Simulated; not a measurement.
# C4H7O at 9 levels of theory: results, times and hardware

C4H7O has 12 atoms, and is taken here with a charge of −1 and with spin multiplicity 1. A run at the CCSD(T)/def2-SVPD level (159 basis functions) took 27 s, on 4 threads of an Arm Neoverse V1.

Neighbour distances: C–O 1.32 Å, C–C 1.33 to 1.56 Å, C–H 1.09 to 1.14 Å. Single points, run with an electronic-structure code. Each one ran with 4 threads of an AMD EPYC (Zen 3).

| Method | Basis | Energy (hartree) | Wall time | Notes |
| --- | --- | --- | --- | --- |
| LDA | def2-TZVPPD | −229.91791 | 11 s |  |
| PBE-D4 | def2-TZVPPD | −231.64248 | 16 s |  |
| r²SCAN-D4 | def2-TZVPPD | −231.79148 | 25 s |  |
| B3LYP-D4 | def2-TZVPPD | −231.95031 | 20 s |  |
| PBE0-D4 | def2-SVPD (159 functions) | −231.40861 | 8.5 s |  |
| ωB97M-V | def2-TZVPPD | −231.81828 | 42 s |  |
| B2PLYP | def2-TZVPPD | −231.72911 | 44 s | 5 frozen orbitals |

With matching settings and hardware, B2PLYP/def2-TZVPPD took about 1.1 times as long as ωB97M-V/def2-TZVPPD.

Another geometry was used too. Neighbour distances: C–O 1.35 Å, C–C 1.35 to 1.56 Å, C–H 1.10 to 1.15 Å. Single points, run with an electronic-structure code. Each run used 4 threads of an Arm Neoverse V1.

| Method | Basis | Energy (hartree) | Correlation energy (hartree) | Wall time | Notes |
| --- | --- | --- | --- | --- | --- |
| MP2 | def2-TZVPPD | −231.37097 | −0.94060 | 5.1 s | 5 frozen orbitals |
| CCSD(T) | def2-SVPD (159 functions) | −231.05415 | −0.87413 | 27 s | 5 frozen orbitals |

No ratio is drawn from the two times, since the runs differ in settings.

The CCSD(T)/def2-SVPD run was launched with `dft run input.yaml --threads 4 --pin off --max-ram 7830MiB --events-out events.jsonl --progress --plain --runs-dir runs`.

Times are wall-clock times, each measured once on a shared host, where other jobs can slow it. The program was a development build of December 2026, and later builds may differ in speed. Unless noted, its times include a search for a lower state from other starts. Results belong to these settings; their convergence is not shown here.
